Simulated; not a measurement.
# How long does CCSD(T) take for C3H8B?

C3H8B (SMILES CB[CH]C) has 12 atoms, and is taken here as neutral and with spin multiplicity 2. A run at the CCSD(T)/def2-SVP level (96 basis functions) finished in 17 s, on 2 threads of an Arm Neoverse V2. Every run below took under a minute.

Neighbour distances: C–C 1.49 Å, B–C 1.53 to 1.57 Å, C–H 1.10 to 1.11 Å, B–H 1.22 Å. Single points, computed with an electronic-structure code. Settings: unrestricted. Each one ran with 2 threads of an Arm Neoverse V2.
- PBE0 (def2-TZVPD, 220 functions; also forces): 7.2 s; energy −143.79540 hartree, dipole 1.20 D
- MP2 (def2-TZVPP, 236 functions; 4 frozen orbitals): 4.8 s; energy −143.56451 hartree, correlation energy −0.59771 hartree
- CCSD(T) (def2-SVP, 96 functions; 4 frozen orbitals): 17 s; energy −143.37642 hartree, correlation energy −0.56406 hartree

No ratio to PBE0/def2-TZVPD is drawn for MP2/def2-TZVPP or CCSD(T)/def2-SVP, since the runs differ in settings.

Another geometry was used too. Neighbour distances: C–C 1.48 Å, B–C 1.51 to 1.58 Å, C–H 1.09 Å, B–H 1.18 Å. Single point, run with an electronic-structure code. Settings: def2-SVP (96 functions); unrestricted; no search from other starts. r²SCAN-D4 took 2.2 s on 2 threads of an Arm Neoverse V2. Result: energy −143.72831 hartree.

The CCSD(T)/def2-SVP run was launched with `dft run input.yaml --threads 2 --pin off --max-ram 4350MiB --events-out events.jsonl --progress --plain --runs-dir runs`.

Times are wall-clock times, each measured once on a shared host, where other jobs can slow it. The times of the program are those of a development build of December 2026. Unless noted, its times include a search for a lower state from other starts. The results hold for the settings shown, and need not be converged.
